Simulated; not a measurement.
Timings for C4H3FS2: r²SCAN, CCSD(T) and more

C4H3FS2 (SMILES Fc1cc(S)cs1) has 10 atoms, and is taken here as neutral and with spin multiplicity 1. A run at the CCSD(T)/def2-SVP level (121 basis functions) needed 16 s, on 2 threads of an Intel Xeon at 2.7 GHz.

Neighbour distances include: C–S 1.74 to 1.78 Å, C–F 1.33 Å, C–C 1.36 to 1.44 Å, S–H 1.35 Å. Single points, run with an electronic-structure code. Each one ran with 2 threads of an Intel Xeon at 2.7 GHz.

Method   Basis                       Energy (hartree)  Correlation energy (hartree)  Wall time  Notes
MP2      def2-TZVPP (281 functions)  −1049.02423       −1.22271                      10 s       15 frozen orbitals
CCSD(T)  def2-SVP (121 functions)    −1048.26909       −1.04486                      16 s       15 frozen orbitals

No ratio is drawn from the two times, since the runs differ in settings.

Another geometry was used too. Neighbour distances include: C–S 1.72 to 1.76 Å, C–F 1.33 Å, C–C 1.35 to 1.42 Å, S–H 1.33 Å. Single point, computed with an electronic-structure code. Settings: def2-SVP (121 functions); no search from other starts. r²SCAN-D4 took 2.0 s on 2 threads of an Intel Xeon at 2.7 GHz. Result: energy −1049.80494 hartree, HOMO–LUMO gap 4.24 eV.

The CCSD(T)/def2-SVP run was launched with:
    dft run input.yaml --threads 2 --pin off --max-ram 5220MiB --events-out events.jsonl --progress --plain --runs-dir runs

Each time is the wall time of a single run on a host shared with other jobs, which makes it rough. The program was a development build of December 2026, and later builds may differ in speed. Unless noted, its times include a search for a lower state from other starts. The results hold for the settings shown, and need not be converged.
